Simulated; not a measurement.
# The cost of calculations on C2GeP

C2GeP (SMILES P#C[C]#[Ge+]) has 4 atoms, and is taken here with a charge of +1 and with spin multiplicity 1. A run at the CCSD(T)/def2-TZVPP level (152 basis functions) took 82 s, on 1 thread of an Arm Neoverse V1. Every run below took under five minutes.

Neighbour distances: Ge–C 1.87 Å, C–P 1.64 Å, C–C 1.27 Å. Single points, run with an electronic-structure code. Each one ran with 1 thread of an Arm Neoverse V1.
- r²SCAN-D4 (def2-SVP, 78 functions; no search from other starts): 15 s; energy −2493.63019 hartree
- HF (STO-3G, 37 functions): 9.9 s; energy −2463.13019 hartree

No cost ratio is given, since the runs differ in settings.

Another geometry was used too. Neighbour distances: Ge–C 1.88 Å, C–P 1.63 Å, C–C 1.28 Å. Single point, computed with an electronic-structure code. Settings: def2-TZVPP (152 functions). CCSD(T) (16 frozen orbitals) took 82 s on 1 thread of an Arm Neoverse V1. Result: energy −2492.14422 hartree, correlation energy −0.67006 hartree.

Another geometry was used too. Neighbour distances: Ge–C 1.87 Å, C–P 1.65 Å, C–C 1.27 Å. Single point, computed with an electronic-structure code. Settings: def2-TZVPD (171 functions). PBE0 took 11 s on 1 thread of an Arm Neoverse V1. Result: energy −2493.68284 hartree.

The CCSD(T)/def2-TZVPP run was launched with `dft run input.yaml --threads 1 --pin off --max-ram 2610MiB --events-out events.jsonl --progress --plain --runs-dir runs`.

Each time is the wall time of a single run on a host shared with other jobs, which makes it rough. The times of the program are those of a development build of December 2026. Unless noted, its times include a search for a lower state from other starts. The results hold for the settings shown, and need not be converged.
